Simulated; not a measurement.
# How long does PBE0 take for Al2N2H6S?

Al2N2H6S (SMILES [NH2][Al]([SH])[NH][AlH2]) has 11 atoms, and is taken here as neutral and with spin multiplicity 1. A geometry optimisation at the PBE0-D4/cc-pVDZ level (112 basis functions) finished in 1.7 min, on 2 threads of an Arm Neoverse V2. Every run below took under five minutes.

Neighbour distances at the start include: Al–S 2.26 Å, Al–N 1.85 to 1.94 Å, S–H 1.39 Å, Al–H 1.58 Å. Geometry optimisations, run with an electronic-structure code.
- B3LYP (STO-3G, 43 functions): 56 s on 1 thread of an Intel Xeon at 2.7 GHz; energy −984.58972 hartree, dipole 0.82 D
- PBE0-D4 (cc-pVDZ, 112 functions): 1.7 min on 2 threads of an Arm Neoverse V2; energy −995.81015 hartree, dipole 0.97 D

No cost ratio is given, since the runs differ in hardware and settings.

The PBE0-D4/cc-pVDZ run was launched with `dft run input.yaml --threads 2 --pin off --max-ram 3072MiB --backend cpu --events-out ev --progress --plain --runs-dir out`.

Each time is the wall time of a single run on a shared host, where other jobs can slow it. The program was a development build of December 2026, and later builds may differ in speed. Unless noted, its times include a search for a lower state from other starts. The results hold for the settings shown, and need not be converged.
